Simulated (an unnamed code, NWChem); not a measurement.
What BLYP cost for C8H18

C8H18 (SMILES CCCCC(C)CC) has 26 atoms, and is taken here as neutral and with spin multiplicity 1.

Neighbour distances: C–C 1.52 to 1.53 Å, C–H 1.09 to 1.10 Å. Single points, computed with the unnamed code.

Method         Basis                       Energy (hartree)  Correlation energy (hartree)  HOMO–LUMO gap (eV)  Dipole (D)  Wall time  Hardware                                               Notes
BLYP           def2-mTZVP (206 functions)  −315.56425        –                             7.46                –           8.1 s      1 thread, Intel Xeon Platinum 8488C (Sapphire Rapids)
HF             def2-SVP (202 functions)    −313.20990        –                             16.46               0.09        45 s       1 thread, Arm Neoverse V2                              also forces
B3LYP-D4       def2-TZVP (356 functions)   −315.86053        –                             –                   0.16        25 s       4 threads, AMD EPYC (Zen 3)                            also forces
PBE0           def2-SVP (202 functions)    −315.08470        –                             10.11               0.11        66 s       1 thread, Arm Neoverse V2                              also forces
MP2            STO-3G (58 functions)       −310.19111        −0.41476                      –                   –           2.9 s      1 thread, Intel Xeon Platinum 8488C (Sapphire Rapids)  8 frozen orbitals; also forces
MRCISD+Q(2,5)  6-31G (108 functions)       −314.10927        –                             –                   –           1.7 min    1 thread, Arm Neoverse V1
CCSD(T)        3-21G (108 functions)       −312.56091        −0.85866                      –                   –           8.8 min    1 thread, Arm Neoverse V2                              8 frozen orbitals; also forces

No ratio to BLYP/def2-mTZVP is drawn for the higher levels, since the runs differ in hardware or settings.

The geometry is the same as above. Single points, run with NWChem 7.3.0.

Method  Basis                    Energy (hartree)  HOMO–LUMO gap (eV)  Dipole (D)  Hardware                                               Notes
B3LYP   6-31G* (156 functions)   −315.70636        10.25               0.11        1 thread, Intel Xeon 6975P-C (Granite Rapids)          Cartesian functions; also forces
B2PLYP  6-31+G* (180 functions)  −315.27396        –                   –           1 thread, Intel Xeon Platinum 8488C (Sapphire Rapids)  8 frozen orbitals

The B2PLYP/6-31+G* run was launched with:
    nwchem job.nw > job.out

Each time is the wall time of a single run on a shared host, where other jobs can slow it. The unnamed code was a development build of December 2026, and later builds may differ in speed. Unless noted, its times include a search for a lower state from other starts. Results belong to these settings; their convergence is not shown here.
